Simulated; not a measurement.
# Timings for InSiH4SOCl: PBE, CCSD(T) and more

InSiH4SOCl (SMILES [SiH3][O][In]([SH])[Cl]) has 9 atoms, and is taken here as neutral and with spin multiplicity 1. A run at the CCSD(T)/def2-TZVPP level (263 basis functions) finished in 5.5 s, on one NVIDIA H100 GPU and 2 threads of an AMD EPYC 7R13 (Zen 3).

Neighbour distances include: In–Cl 2.31 Å, In–S 2.35 Å, In–O 1.96 Å, Si–O 1.63 Å. Single points, run with an electronic-structure code. Settings: core potential.

| Method | Basis | Energy (hartree) | Correlation energy (hartree) | HOMO–LUMO gap (eV) | Dipole (D) | Wall time | Hardware | Notes |
| --- | --- | --- | --- | --- | --- | --- | --- | --- |
| PBE-D4 | def2-TZVPP (263 functions) | −1415.27486 | – | 3.74 | 1.61 | 4.6 s | 2 threads, AMD EPYC 7R13 (Zen 3) | also forces |
| r²SCAN-D4 | def2-TZVPP (263 functions) | −1415.81709 | – | 4.26 | 1.63 | 8.5 s | 2 threads, AMD EPYC 7R13 (Zen 3) | also forces |
| B3LYP-D4 | def2-TZVPP (263 functions) | −1415.99972 | – | 5.34 | 1.59 | 10 s | 2 threads, AMD EPYC 7R13 (Zen 3) | also forces |
| PBE0-D4 | def2-TZVPP (263 functions) | −1415.37367 | – | 5.89 | – | 7.0 s | 2 threads, AMD EPYC 7R13 (Zen 3) |  |
| ωB97M-V | def2-TZVPP (263 functions) | −1415.72015 | – | 10.00 | 1.55 | 22 s | 2 threads, AMD EPYC 7R13 (Zen 3) | also forces |
| B2PLYP | def2-TZVPP (263 functions) | −1415.22584 | – | – | – | 11 s | 2 threads, AMD EPYC 7R13 (Zen 3) | 20 frozen orbitals |
| MP2 | def2-QZVPP (469 functions) | −1413.89145 | −1.25598 | – | – | 4.4 s | 1 × NVIDIA H100 + 2 threads, AMD EPYC 7R13 (Zen 3) | 20 frozen orbitals |
| CCSD(T) | def2-TZVPP (263 functions) | −1413.68313 | −1.08656 | – | – | 5.5 s | 1 × NVIDIA H100 + 2 threads, AMD EPYC 7R13 (Zen 3) | 20 frozen orbitals |

At the same numerical settings on the same kind of machine, r²SCAN-D4/def2-TZVPP took about 1.8 times as long as PBE-D4/def2-TZVPP, and ωB97M-V/def2-TZVPP about 4.8 times. No ratio to PBE-D4/def2-TZVPP is drawn for some of the others, since the runs differ in hardware or settings.

Neighbour distances at the start include: In–Cl 2.29 Å, In–S 2.40 Å, In–O 1.97 Å, Si–O 1.62 Å. Geometry optimisation, computed with an electronic-structure code. Settings: def2-TZVP (216 functions); core potential. PBE0-D4 took 19 s on one NVIDIA H100 GPU and 2 threads of an AMD EPYC 7R13 (Zen 3). Result: energy −1415.37250 hartree, dipole 1.59 D.

The CCSD(T)/def2-TZVPP run was launched with `dft run in.yaml --threads 2 --pin off --events-out ev --progress --plain --max-ram 22528MiB --backend cuda --devices 0, --max-vram 18GiB`.

Times are wall-clock times, each measured once on a host shared with other jobs, which makes it rough. Other jobs may have used the GPU too. The times of the program are those of a development build of December 2026. Unless noted, its times include a search for a lower state from other starts. The results hold for the settings shown, and need not be converged.
